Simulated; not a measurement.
# C4H6OSSi: results and run times by method

C4H6OSSi (SMILES [SiH3]c1coc(S)c1) has 13 atoms, and is taken here as neutral and with spin multiplicity 1. A run at the CCSD(T)/def2-SVP level (136 basis functions) took 16 s, on 2 threads of an Intel Xeon 6975P-C (Granite Rapids).

Neighbour distances include: C–S 1.76 Å, Si–C 1.87 Å, C–O 1.35 to 1.37 Å, C–C 1.37 to 1.44 Å. Single points, run with an electronic-structure code. Each run used 2 threads of an Intel Xeon 6975P-C (Granite Rapids).

| Method | Basis | Energy (hartree) | Correlation energy (hartree) | Wall time | Notes |
| --- | --- | --- | --- | --- | --- |
| MP2 | def2-TZVPP (323 functions) | −917.52919 | −1.16318 | 14 s | 15 frozen orbitals |
| CCSD(T) | def2-SVP (136 functions) | −916.89174 | −1.02799 | 16 s | 15 frozen orbitals |

No ratio is drawn from the two times, since the runs differ in settings.

Another geometry was used too. Neighbour distances include: C–S 1.75 Å, Si–C 1.87 Å, C–O 1.35 Å, C–C 1.36 to 1.43 Å. Single point, computed with an electronic-structure code. Settings: def2-SVP (136 functions); no search from other starts. r²SCAN-D4 took 1.7 s on 2 threads of an Intel Xeon 6975P-C (Granite Rapids). Result: energy −918.34254 hartree, HOMO–LUMO gap 4.38 eV.

The CCSD(T)/def2-SVP run was launched with `dft run input.yaml --threads 2 --pin off --max-ram 5220MiB --events-out events.jsonl --progress --plain --runs-dir runs`.

Times are wall-clock times, each measured once on a host shared with other jobs, which makes it rough. The program was a development build of December 2026, and later builds may differ in speed. Unless noted, its times include a search for a lower state from other starts. The results hold for the settings shown, and need not be converged.
